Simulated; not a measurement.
# CH2AlKSi: results and run times by method

CH2AlKSi (SMILES [K][Al]1[CH]=[SiH]1) has 6 atoms, and is taken here as neutral and with spin multiplicity 1. A run at the r²SCAN-D4/def2-SVP level (84 basis functions) took 1.1 s, on 2 threads of an Intel Xeon Platinum 8581C (Emerald Rapids). Every run below took under ten seconds.

Neighbour distances include: K–Al 3.11 Å, Al–Si 2.42 Å, Si–C 1.83 Å, Al–C 1.92 Å. Single points, run with an electronic-structure code. Hardware for each run: 2 threads of an Intel Xeon Platinum 8581C (Emerald Rapids).

| Method | Basis | Energy (hartree) | Wall time | Notes |
| --- | --- | --- | --- | --- |
| r²SCAN-D4 | def2-SVP (84 functions) | −1170.69606 | 1.1 s | no search from other starts |
| HF | STO-3G (38 functions) | −1156.08731 | 0.12 s |  |

No cost ratio is given, since the runs differ in settings.

The r²SCAN-D4/def2-SVP run was launched with `dft run input.yaml --threads 2 --pin off --max-ram 4350MiB --events-out events.jsonl --progress --plain --runs-dir runs`.

Times are wall-clock times, each measured once on a shared host, where other jobs can slow it. The program was a development build of December 2026, and later builds may differ in speed. Unless noted, its times include a search for a lower state from other starts. Results belong to these settings; their convergence is not shown here.
